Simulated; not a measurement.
# How long does PBE0 take for CF5NOW?

CF5NOW has 9 atoms, and is taken here as neutral and with spin multiplicity 3, which need not be its ground state. A run at the PBE0-D4/def2-TZVP level (288 basis functions) took 41 s, on 4 threads of an Arm Neoverse V2. Every run below took under a minute.

Neighbour distances: W–F 1.87 Å, W–N 1.95 Å, C–O 1.17 Å, C–N 1.22 Å. Single points, computed with an electronic-structure code. Settings: def2-TZVP (288 functions); unrestricted; no search from other starts; core potential. Hardware for each run: 4 threads of an Arm Neoverse V2.

| Method | Energy (hartree) | Wall time | Notes |
| --- | --- | --- | --- |
| PBE-D4 | −734.27036 | 17 s | started from an earlier run |
| r²SCAN-D4 | −734.61802 | 42 s | started from an earlier run |
| PBE0-D4 | −734.16638 | 41 s |  |

No ratio to PBE-D4 is drawn for r²SCAN-D4 or PBE0-D4, because of different settings or a start from an earlier run.

The PBE0-D4 run was launched with `dft run in.yaml --threads 4 --pin off --events-out ev --progress --plain --max-ram 4787MiB`.

Each time is the wall time of a single run on a host shared with other jobs, which makes it rough. The program was a development build of December 2026, and later builds may differ in speed. Results belong to these settings; their convergence is not shown here.
